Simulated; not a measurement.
Timings for GaBGeH: HF and r²SCAN

GaBGeH has 4 atoms, and is taken here with a charge of +1 and with spin multiplicity 1. A run at the r²SCAN-D4/def2-SVP level (83 basis functions) took 1.2 s, on 2 threads of an Intel Xeon Platinum 8488C (Sapphire Rapids). Every run below took under ten seconds.

Neighbour distances: B–Ge 1.95 Å, B–H 1.17 Å. No bond of normal length joins BGeH and Ga, which come within 2.83 Å. Single points, run with an electronic-structure code. Each one ran with 2 threads of an Intel Xeon Platinum 8488C (Sapphire Rapids).

Method     Basis                    Energy (hartree)  HOMO–LUMO gap (eV)  Wall time  Notes
r²SCAN-D4  def2-SVP (83 functions)  −4026.36527       0.29                1.2 s      no search from other starts
HF         STO-3G (42 functions)    −3977.20100       –                   1.7 s

No ratio is drawn from the two times, since the runs differ in settings.

The r²SCAN-D4/def2-SVP run was launched with:
    dft run input.yaml --threads 2 --pin off --max-ram 4350MiB --events-out events.jsonl --progress --plain --runs-dir runs

Each time is the wall time of a single run on a host shared with other jobs, which makes it rough. The times of the program are those of a development build of December 2026. Unless noted, its times include a search for a lower state from other starts. The results hold for the settings shown, and need not be converged.
